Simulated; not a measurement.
# Timings for BSi3H8F: LDA, CCSD(T) and more

BSi3H8F (SMILES B[SiH](F)[SiH2][SiH3]) has 13 atoms, and is taken here as neutral and with spin multiplicity 1. A run at the CCSD(T)/def2-TZVPP level (300 basis functions) needed 2.0 min, on 4 threads of an Intel Xeon Platinum 8559C (Emerald Rapids). Every run below took under five minutes.

Neighbour distances include: Si–Si 2.34 to 2.36 Å, Si–F 1.61 Å, B–Si 1.99 Å, Si–H 1.49 Å. Single points, run with an electronic-structure code. Hardware for each run: 4 threads of an Intel Xeon Platinum 8559C (Emerald Rapids).

| Method | Basis | Energy (hartree) | Correlation energy (hartree) | HOMO–LUMO gap (eV) | Dipole (D) | Wall time | Notes |
| --- | --- | --- | --- | --- | --- | --- | --- |
| LDA | def2-TZVPP (300 functions) | −993.59903 | – | 2.90 | – | 1.1 s |  |
| BLYP-D4 | def2-TZVPP (300 functions) | −998.05286 | – | 3.11 | – | 1.7 s |  |
| B97M-V | def2-TZVPP (300 functions) | −997.83287 | – | 3.56 | – | 6.5 s |  |
| r²SCAN-D4 | def2-TZVPP (300 functions) | −997.93611 | – | 3.59 | 1.15 | 3.1 s | also forces |
| HF | x2c-TZVPPall (300 functions) | −997.58679 | – | – | 1.37 | 26 s | unrestricted; scalar-relativistic; also forces |
| BHLYP-D4 | def2-TZVPP (300 functions) | −998.04465 | – | 7.12 | – | 2.8 s |  |
| HSE06-D4 | def2-TZVPP (300 functions) | −997.55329 | – | 4.33 | – | 2.9 s |  |
| PBE0-D4 | def2-TZVPP (300 functions) | −997.58058 | – | 5.10 | – | 2.7 s |  |
| B2PLYP | def2-TZVPP (300 functions) | −997.62419 | – | – | – | 4.8 s | 17 frozen orbitals |
| MP2 | def2-QZVPP (564 functions) | −996.49903 | −0.77880 | – | – | 23 s | 17 frozen orbitals |
| RPA@PBE | def2-TZVPP (300 functions) | −996.92859 | −1.31715 | – | – | 4.7 s | 17 frozen orbitals |
| CCSD(T) | def2-TZVPP (300 functions) | −996.50892 | −0.82159 | – | – | 2.0 min | 17 frozen orbitals |

On like hardware and at like settings, B2PLYP/def2-TZVPP took about 4.1 times as long as LDA/def2-TZVPP, RPA@PBE/def2-TZVPP about 4.1 times and CCSD(T)/def2-TZVPP about 110 times. No ratio to LDA/def2-TZVPP is drawn for r²SCAN-D4/def2-TZVPP or MP2/def2-QZVPP, since the runs differ in settings.

The CCSD(T)/def2-TZVPP run was launched with `dft run in.yaml --threads 4 --pin off --events-out ev --progress --plain --max-ram 10444MiB`.

Each time is the wall time of a single run on a host shared with other jobs, which makes it rough. The times of the program are those of a development build of December 2026. Unless noted, its times include a search for a lower state from other starts. The results hold for the settings shown, and need not be converged.
